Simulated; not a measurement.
# What PBE and CCSD(T) cost for C2H6OSi2

C2H6OSi2 (SMILES O=C=C([SiH3])[SiH3]) has 11 atoms, and is taken here as neutral and with spin multiplicity 1. A run at the CCSD(T)/def2-TZVPP level (261 basis functions) needed 2.7 min, on 4 threads of an Arm Neoverse V1.

Neighbour distances: Si–C 1.85 Å, C–O 1.16 Å, C–C 1.30 Å, Si–H 1.48 to 1.49 Å. Single points, computed with an electronic-structure code. Each one ran with 4 threads of an Arm Neoverse V1.

| Method | Basis | Energy (hartree) | Correlation energy (hartree) | HOMO–LUMO gap (eV) | Dipole (D) | Wall time | Notes |
| --- | --- | --- | --- | --- | --- | --- | --- |
| PBE-D4 | def2-TZVPP (261 functions) | −733.61745 | – | 4.32 | 0.99 | 3.0 s | also forces |
| r²SCAN-D4 | def2-TZVPP (261 functions) | −733.96193 | – | 4.84 | 1.05 | 6.0 s | also forces |
| PBE0-D4 | def2-TZVPP (261 functions) | −733.67871 | – | 6.53 | – | 3.5 s |  |
| ωB97M-V | def2-TZVPP (261 functions) | −733.99060 | – | 10.78 | 1.02 | 14 s | also forces |
| ωB97X-V | def2-TZVPP (261 functions) | −733.95455 | – | 11.03 | – | 9.5 s |  |
| B2PLYP | def2-TZVPP (261 functions) | −733.73598 | – | – | – | 6.5 s | 13 frozen orbitals |
| MP2 | def2-QZVPP (491 functions) | −732.89929 | −0.83971 | – | – | 26 s | 13 frozen orbitals |
| CCSD(T) | def2-TZVPP (261 functions) | −732.89753 | −0.86274 | – | – | 2.7 min | 13 frozen orbitals |

At the same numerical settings on the same kind of machine, r²SCAN-D4/def2-TZVPP took about 2.0 times as long as PBE-D4/def2-TZVPP, and ωB97M-V/def2-TZVPP about 4.7 times. No ratio to PBE-D4/def2-TZVPP is drawn for the other higher levels, since the runs differ in settings.

The CCSD(T)/def2-TZVPP run was launched with `dft run in.yaml --threads 4 --pin off --events-out ev --progress --plain --max-ram 10444MiB`.

Times are wall-clock times, each measured once on a host shared with other jobs, which makes it rough. The times of the program are those of a development build of December 2026. Unless noted, its times include a search for a lower state from other starts. The results hold for the settings shown, and need not be converged.
